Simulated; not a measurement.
Zn13H30S13: results and run times by method

Zn13H30S13 has 56 atoms, and is taken here as neutral and with spin multiplicity 1. A run at the MP2/def2-SVP level (787 basis functions) finished in 10 s, on one NVIDIA H100 GPU and 11 threads of an AMD EPYC 7R13 (Zen 3), building on an earlier run.

Neighbour distances: Zn–Zn 2.72 Å, Zn–S 2.29 to 2.65 Å, Zn–H 1.55 to 1.75 Å, S–H 1.36 to 1.37 Å. Single points, computed with an electronic-structure code. Settings: no search from other starts; started from an earlier run. Each one ran with one NVIDIA H100 GPU and 11 threads of an AMD EPYC 7R13 (Zen 3).

Method     Basis                       Energy (hartree)  Correlation energy (hartree)  HOMO–LUMO gap (eV)  Dipole (D)  Wall time  Notes
PBE-D4     def2-TZVP (1285 functions)  −28321.70059      –                             3.68                9.10        11 s       density fitting; also forces
r²SCAN-D4  def2-TZVP (1285 functions)  −28326.90028      –                             4.19                9.49        14 s       density fitting; also forces
PBE0-D4    def2-TZVP (1285 functions)  −28322.39364      –                             5.60                –           15 s       density fitting
MP2        def2-SVP (787 functions)    −28298.36000      −5.93926                      –                   –           10 s       182 frozen orbitals

No ratio to PBE-D4/def2-TZVP is drawn for r²SCAN-D4/def2-TZVP, PBE0-D4/def2-TZVP or MP2/def2-SVP, because of different settings or a start from an earlier run.

The MP2/def2-SVP run was launched with:
    dft run in.yaml --threads 11 --pin off --events-out ev --progress --plain --max-ram 166912MiB --backend cuda --devices 0, --max-vram 75GiB

Each time is the wall time of a single run on a host shared with other jobs, which makes it rough. The times of the program are those of a development build of December 2026. Results belong to these settings; their convergence is not shown here.
